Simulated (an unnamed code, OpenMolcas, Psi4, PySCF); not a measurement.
# The cost of calculations on C2H5N

C2H5N (SMILES C1CN1) has 8 atoms, and is taken here as neutral and with spin multiplicity 3, which need not be its ground state. A run at the CCSD(T)/def2-SVPD level (100 basis functions) finished in 74 s in the unnamed code, on 1 thread of an Arm Neoverse V2.

Neighbour distances: C–N 1.46 Å, C–C 1.47 Å, N–H 1.01 Å, C–H 1.08 to 1.09 Å. Single points, run with the unnamed code. Settings: def2-SVPD (100 functions); unrestricted. Each run used 1 thread of an Arm Neoverse V2.

| Method | Energy (hartree) | Correlation energy (hartree) | Wall time | Notes |
| --- | --- | --- | --- | --- |
| PBE | −133.42622 | – | 11 s |  |
| SVWN5 | −132.40638 | – | 6.6 s |  |
| r²SCAN | −133.51067 | – | 21 s |  |
| HF | −132.72040 | – | 5.1 s |  |
| B3LYP | −133.59418 | – | 13 s |  |
| PBE0 | −133.43385 | – | 11 s |  |
| ωB97M-V | −133.50886 | – | 77 s |  |
| B2PLYP | −133.43893 | – | 15 s | 3 frozen orbitals |
| MP2 | −133.15925 | −0.43885 | 5.1 s | 3 frozen orbitals |
| RPA@PBE | −133.44233 | −0.76175 | 21 s | 3 frozen orbitals |
| CCSD(T) | −133.21730 | −0.49690 | 74 s | 3 frozen orbitals |

No ratio to PBE is drawn for the higher levels, because of different settings or searches for a lower state. MP2 gives 88 % of the correlation energy of CCSD(T).

The geometry is the same as above. Single points, run with Psi4 1.11. Settings: def2-SVPD (100 functions); unrestricted.

| Method | Energy (hartree) | Correlation energy (hartree) | Dipole (D) | Notes |
| --- | --- | --- | --- | --- |
| PBE | −133.42622 | – | 2.92 | also forces |
| r²SCAN | −133.51067 | – | 3.66 |  |
| ωB97M-V | −133.46932 | – | 0.97 |  |
| B2PLYP | −133.43892 | – | – | 3 frozen orbitals; density fitting for correlation |
| CCSD | −133.19917 | −0.47877 | – | 3 frozen orbitals |

No ratio to PBE is drawn for the higher levels, since the runs differ in hardware and settings.

The geometry is the same as above. Single points, run with PySCF 2.14.0. Settings: def2-SVPD (100 functions); unrestricted.

| Method | Energy (hartree) | Correlation energy (hartree) | Dipole (D) | Notes |
| --- | --- | --- | --- | --- |
| PBE | −133.42622 | – | 2.92 |  |
| r²SCAN | −133.51066 | – | 3.66 |  |
| PBE0 | −133.43385 | – | 3.52 |  |
| B2PLYP | −133.43893 | – | – | 3 frozen orbitals |
| CCSD(T) | −133.21730 | −0.49690 | – | 3 frozen orbitals |

The geometry is the same as above. Single points, computed with OpenMolcas 26.06. Settings: def2-SVPD (100 functions); unrestricted. Each run used 1 thread of an Arm Neoverse V2.

| Method | Energy (hartree) | Dipole (D) |
| --- | --- | --- |
| PBE | −133.42622 | 2.92 |
| r²SCAN | −133.51066 | 3.66 |
| HF | −132.72040 | 4.77 |
| B3LYP | −133.59418 | 3.02 |

The CCSD(T) (unnamed code) run was launched with `dft run molecule.yaml --threads 1 --pin off --max-ram 3480MiB --events-out events.jsonl --progress --plain --runs-dir runs`.

Each time is the wall time of a single run on a shared host, where other jobs can slow it. The unnamed code was a development build of December 2026, and later builds may differ in speed. Unless noted, its times include a search for a lower state from other starts. The results hold for the settings shown, and need not be converged.
